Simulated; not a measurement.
Timings for TiAlH3O3Cl4: PBE, CCSD(T) and more

TiAlH3O3Cl4 has 12 atoms, and is taken here as neutral and with spin multiplicity 1. A run at the CCSD(T)/def2-TZVPP level finished in 34 s, on one NVIDIA H100 GPU and 2 threads of an AMD EPYC 7R13 (Zen 3). Every run below took under a minute.

Neighbour distances include: Ti–Cl 2.16 to 2.58 Å, Ti–Al 3.26 Å, Ti–O 1.95 Å, Al–Cl 2.25 Å. Single points, computed with an electronic-structure code. Settings: def2-TZVPP.

Method     Energy (hartree)  Dipole (D)  Wall time  Hardware                                            Notes
LDA        −3150.24258       1.20        2.3 s      8 threads, Intel Xeon 6975P-C (Granite Rapids)      also forces
PBE-D4     −3159.52931       1.19        3.1 s      8 threads, Intel Xeon 6975P-C (Granite Rapids)      also forces
B97M-V     −3160.04162       1.22        8.6 s      8 threads, Intel Xeon 6975P-C (Granite Rapids)      also forces
r²SCAN-D4  −3160.59040       1.25        5.4 s      8 threads, Intel Xeon 6975P-C (Granite Rapids)      also forces
B3LYP-D4   −3160.96682       1.20        8.7 s      8 threads, Intel Xeon 6975P-C (Granite Rapids)      also forces
PBE0-D4    −3159.69394       1.23        9.5 s      8 threads, Intel Xeon 6975P-C (Granite Rapids)      also forces
ωB97M-V    −3160.61746       1.23        15 s       8 threads, Intel Xeon 6975P-C (Granite Rapids)      also forces
B2PLYP     −3159.91744       –           8.7 s      8 threads, Intel Xeon 6975P-C (Granite Rapids)
MP2        −3157.31241       –           7.1 s      8 threads, Intel Xeon 6975P-C (Granite Rapids)
CCSD(T)    −3157.45941       –           34 s       1 × NVIDIA H100 + 2 threads, AMD EPYC 7R13 (Zen 3)

At the same numerical settings on the same kind of machine, r²SCAN-D4 took about 1.8 times as long as PBE-D4, and ωB97M-V about 4.8 times. No ratio to PBE-D4 is drawn for B2PLYP, MP2 or CCSD(T), since the runs differ in hardware or settings.

The MP2 run was launched with:
    dft run input.yaml --threads 8 --pin off --max-ram 18432MiB --backend cpu --events-out ev --progress --plain --runs-dir out

Times are wall-clock times, each measured once on a host shared with other jobs, which makes it rough. Other jobs may have used the GPU too. The program was a development build of December 2026, and later builds may differ in speed. Unless noted, its times include a search for a lower state from other starts. The results hold for the settings shown, and need not be converged.
